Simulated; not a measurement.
# Timings for CsSc2Ir2: PBE and r²SCAN

The system is a crystal of composition CsSc2Ir2. A run at the r²SCAN level (10 atoms, 8×8×2 k mesh) took 43 s, on 1 thread of an Intel Xeon 6975P-C (Granite Rapids). Every run below took under a minute.

Cell: 10 atoms, space group P4/nmm, edges of 3.685, 3.685 and 18.878 Å, angles of 90°, 25.64 Å³ per atom. Single points with forces and stress, computed with an electronic-structure code. Settings: no spin polarisation. Each run used 1 thread of an Intel Xeon 6975P-C (Granite Rapids).

| Method | Basis | k mesh | Gap (eV) | Pressure (GPa) | Largest force (eV/Å) | Wall time |
| --- | --- | --- | --- | --- | --- | --- |
| PBE | PAW, 420 eV | 6×6×2 | none | 0.1 | 0.056 | 14 s |
| r²SCAN | PAW, 500 eV | 8×8×2 | none | −1.5 | 0.181 | 43 s |

No cost ratio is given, since the runs differ in settings.

The r²SCAN run was launched with `dft run input.yaml --threads 1 --pin off --max-ram 2560MiB --backend cpu --events-out ev --progress --plain --runs-dir out`.

Times are wall-clock times, each measured once on a host shared with other jobs, which makes it rough. The times of the program are those of a development build of December 2026. Results belong to these settings; their convergence is not shown here.
